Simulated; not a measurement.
How long does CCSD(T) take for BSiN2H4OF?

BSiN2H4OF (SMILES N[Si]1(F)NB1O) has 10 atoms, and is taken here as neutral and with spin multiplicity 1. A run at the CCSD(T)/def2-TZVPP level (253 basis functions) took 3.3 min, on 4 threads of an Arm Neoverse V2. Every run below took under five minutes.

Neighbour distances include: Si–F 1.60 Å, Si–N 1.69 to 1.73 Å, B–Si 1.90 Å, B–O 1.35 Å. Single points, computed with an electronic-structure code. Hardware for each run: 4 threads of an Arm Neoverse V2.

Method        Basis                       Energy (hartree)  Correlation energy (hartree)  HOMO–LUMO gap (eV)  Dipole (D)  Wall time  Notes
LDA           def2-TZVPP (253 functions)  −598.14945        –                             5.03                –           1.1 s
revPBE-D4     def2-TZVPP (253 functions)  −601.49572        –                             5.21                –           2.0 s
B97M-V        def2-TZVPP (253 functions)  −601.50221        –                             5.75                –           8.0 s
r²SCAN-D4     def2-TZVPP (253 functions)  −601.46515        –                             5.71                2.78        4.5 s      also forces
CAM-B3LYP-D4  def2-TZVPP (253 functions)  −601.54764        –                             9.51                –           3.3 s
HSE06-D4      def2-TZVPP (253 functions)  −601.16835        –                             6.54                –           2.9 s
PBE0-D4       def2-TZVPP (253 functions)  −601.18957        –                             7.32                –           2.8 s
B2PLYP        def2-TZVPP (253 functions)  −601.31478        –                             –                   –           5.5 s      10 frozen orbitals
MP2           def2-QZVPP (475 functions)  −600.69078        −1.19936                      –                   –           27 s       10 frozen orbitals
RPA@PBE       def2-TZVPP (253 functions)  −601.11802        −1.72068                      –                   –           5.5 s      10 frozen orbitals
CCSD(T)       def2-TZVPP (253 functions)  −600.64038        −1.17342                      –                   –           3.3 min    10 frozen orbitals

With matching settings and hardware, B2PLYP/def2-TZVPP took about 5.0 times as long as LDA/def2-TZVPP, RPA@PBE/def2-TZVPP about 5.0 times and CCSD(T)/def2-TZVPP about 180 times. No ratio to LDA/def2-TZVPP is drawn for r²SCAN-D4/def2-TZVPP or MP2/def2-QZVPP, since the runs differ in settings.

The CCSD(T)/def2-TZVPP run was launched with:
    dft run in.yaml --threads 4 --pin off --events-out ev --progress --plain --max-ram 10444MiB

Each time is the wall time of a single run on a shared host, where other jobs can slow it. The program was a development build of December 2026, and later builds may differ in speed. Unless noted, its times include a search for a lower state from other starts. The results hold for the settings shown, and need not be converged.
